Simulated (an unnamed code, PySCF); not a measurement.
# Timings for C6H4S: r²SCAN, CCSD(T) and more

C6H4S (SMILES C#CC#CC(C)=S) has 11 atoms, and is taken here as neutral and with spin multiplicity 1. A run at the CCSD(T)/def2-SVP level (122 basis functions) needed 25 s in the unnamed code, on 2 threads of an Arm Neoverse V1.

Neighbour distances: C–S 1.64 Å, C–C 1.22 to 1.50 Å, C–H 1.07 to 1.10 Å. Single points, computed with the unnamed code. Each run used 2 threads of an Arm Neoverse V1.

| Method | Basis | Energy (hartree) | Correlation energy (hartree) | Wall time | Notes |
| --- | --- | --- | --- | --- | --- |
| MP2 | def2-TZVPP (284 functions) | −628.10801 | −1.09658 | 14 s | 11 frozen orbitals |
| CCSD(T) | def2-SVP (122 functions) | −627.60128 | −0.98255 | 25 s | 11 frozen orbitals |

No cost ratio is given, since the runs differ in settings.

Another geometry was used too. Neighbour distances: C–S 1.64 Å, C–C 1.21 to 1.49 Å, C–H 1.05 to 1.09 Å. TDDFT calculation with polarisability, computed with PySCF 2.14.0 (with in-house routines). Settings: def2-SVPD (179 functions); density fitting; PBE0 (6 singlets and 2 triplets). Result: lowest singlet excitation 1.91 eV, HOMO–LUMO gap 3.45 eV.

Neighbour distances: C–S 1.64 Å, C–C 1.21 to 1.49 Å, C–H 1.05 to 1.09 Å. Single point, run with the unnamed code. Settings: def2-SVP (122 functions); no search from other starts. r²SCAN-D4 took 2.5 s on 2 threads of an Arm Neoverse V1. Result: energy −628.62896 hartree.

The CCSD(T)/def2-SVP run was launched with `dft run input.yaml --threads 2 --pin off --max-ram 4350MiB --events-out events.jsonl --progress --plain --runs-dir runs`.

Times are wall-clock times, each measured once on a shared host, where other jobs can slow it. The times of the unnamed code are those of a development build of December 2026. Unless noted, its times include a search for a lower state from other starts. Results belong to these settings; their convergence is not shown here.
